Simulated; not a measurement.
# How long does HSE06 take for LiSi17N23?

The system is a supercell of composition LiSi17N23. A run at the HSE06 level (41 atoms, 1×1×1 shifted k mesh) finished in 64 s, on one NVIDIA H100 GPU and 2 threads of an AMD EPYC 7R13 (Zen 3). Every run below took under five minutes.

Cell: 41 atoms, edges of 7.625, 7.625 and 8.731 Å, angles of 90°, 90° and 120°, 10.72 Å³ per atom. Single points with forces, populations and analysis of states, run with an electronic-structure code. Settings: a 1×1×1 shifted k mesh; no spin polarisation; symmetry off. Each one ran with one NVIDIA H100 GPU and 2 threads of an AMD EPYC 7R13 (Zen 3).
- r²SCAN (plane waves to 500 eV with PAW): 23 s; gap 0.03 eV, largest force 0.271 eV/Å
- HSE06 (plane waves to 420 eV with PAW): 64 s; gap 0.48 eV, largest force 0.342 eV/Å

No ratio is drawn from the two times, since the runs differ in settings. At one k point in this cell, the results of HSE06 may be off.

The HSE06 run was launched with `dft run in.yaml --threads 2 --pin off --max-ram 30400MiB --runs-dir r --events-out ev --progress --plain --backend cuda --devices 0, --max-vram 18GiB`.

Times are wall-clock times, each measured once on a shared host, where other jobs can slow it. Other jobs may have used the GPU too. The program was a development build of December 2026, and later builds may differ in speed. Gaps lie between the cell's highest filled and lowest empty level on the k mesh. The 1×1×1 mesh is coarse, and a denser one would cost more. The results hold for the settings shown, and need not be converged.
